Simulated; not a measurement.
# C3H8N: results and run times by method

C3H8N has 12 atoms, and is taken here with a charge of +1 and with spin multiplicity 1. A run at the ωB97X/6-31++G** level (120 basis functions) needed 3.5 s, on 4 threads of an Arm Neoverse V1. Every run below took under ten seconds.

Neighbour distances: C–N 1.44 Å, C–C 1.53 Å, N–H 1.03 Å, C–H 1.09 to 1.10 Å. Single points, run with an electronic-structure code. Hardware for each run: 4 threads of an Arm Neoverse V1.

| Method | Basis | Energy (hartree) | Wall time | Notes |
| --- | --- | --- | --- | --- |
| PBEsol | def2-mTZVPP (121 functions) | −172.54456 | 0.90 s |  |
| ωB97X | 6-31++G** (120 functions) | −173.42085 | 3.5 s | also forces |

No ratio is drawn from the two times, since the runs differ in settings.

The ωB97X/6-31++G** run was launched with `dft run in.yaml --threads 4 --pin off --events-out ev --progress --plain --max-ram 10444MiB`.

Each time is the wall time of a single run on a shared host, where other jobs can slow it. The times of the program are those of a development build of December 2026. Unless noted, its times include a search for a lower state from other starts. Results belong to these settings; their convergence is not shown here.
